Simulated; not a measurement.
# CCo: results and run times by method

CCo has 2 atoms, and is taken here as neutral and with spin multiplicity 4, which need not be its ground state. A run at the RPA@PBE/def2-TZVPP level (95 basis functions) finished in 16 s, on one NVIDIA H100 GPU and 2 threads of an AMD EPYC 7R13 (Zen 3). Every run below took under a minute.

Neighbour distances: Co–C 1.61 Å. Single points, run with an electronic-structure code. Settings: unrestricted.

| Method | Basis | Energy (hartree) | Correlation energy (hartree) | Wall time | Hardware | Notes |
| --- | --- | --- | --- | --- | --- | --- |
| PBE | def2-TZVPP (95 functions) | −1420.43828 | – | 6.5 s | 1 × NVIDIA H100 + 2 threads, AMD EPYC 7R13 (Zen 3) |  |
| revPBE | def2-TZVPP (95 functions) | −1420.62170 | – | 6.0 s | 1 × NVIDIA H100 + 2 threads, AMD EPYC 7R13 (Zen 3) |  |
| r²SCAN | def2-TZVPP (95 functions) | −1420.67064 | – | 13 s | 1 × NVIDIA H100 + 2 threads, AMD EPYC 7R13 (Zen 3) |  |
| HF | def2-TZVPP (95 functions) | −1419.05610 | – | 40 s | 1 thread, AMD EPYC 7R13 (Zen 3) |  |
| B3LYP | def2-TZVPP (95 functions) | −1420.73300 | – | 7.0 s | 1 × NVIDIA H100 + 2 threads, AMD EPYC 7R13 (Zen 3) |  |
| PBE0 | def2-TZVPP (95 functions) | −1420.40155 | – | 12 s | 1 × NVIDIA H100 + 2 threads, AMD EPYC 7R13 (Zen 3) |  |
| ωB97M-V | def2-TZVPP (95 functions) | −1420.58097 | – | 14 s | 1 × NVIDIA H100 + 2 threads, AMD EPYC 7R13 (Zen 3) |  |
| B2PLYP | def2-TZVPP (95 functions) | −1420.35401 | – | 34 s | 1 × NVIDIA H100 + 2 threads, AMD EPYC 7R13 (Zen 3) | 10 frozen orbitals |
| MP2 | def2-mTZVP (52 functions) | −1419.45323 | −0.41671 | 16 s | 1 thread, Arm Neoverse V1 | 6 frozen orbitals; also forces |
| RPA@PBE | def2-TZVPP (95 functions) | −1419.71501 | −0.83731 | 16 s | 1 × NVIDIA H100 + 2 threads, AMD EPYC 7R13 (Zen 3) | 10 frozen orbitals |

No ratio to PBE/def2-TZVPP is drawn for the higher levels, because of different hardware or settings or searches for a lower state. ⟨S²⟩ of the unrestricted determinant reaches 5.37, against 3.75 for a pure spin state. A busy host probably lengthened the runs of B3LYP/def2-TZVPP and RPA@PBE/def2-TZVPP.

The RPA@PBE/def2-TZVPP run was launched with `dft run in.yaml --threads 2 --pin off --events-out ev --progress --plain --max-ram 15360MiB --backend cuda --devices 0, --max-vram 18GiB`.

Each time is the wall time of a single run on a host shared with other jobs, which makes it rough. Other jobs may have used the GPU too. The times of the program are those of a development build of December 2026. Unless noted, its times include a search for a lower state from other starts. The results hold for the settings shown, and need not be converged.
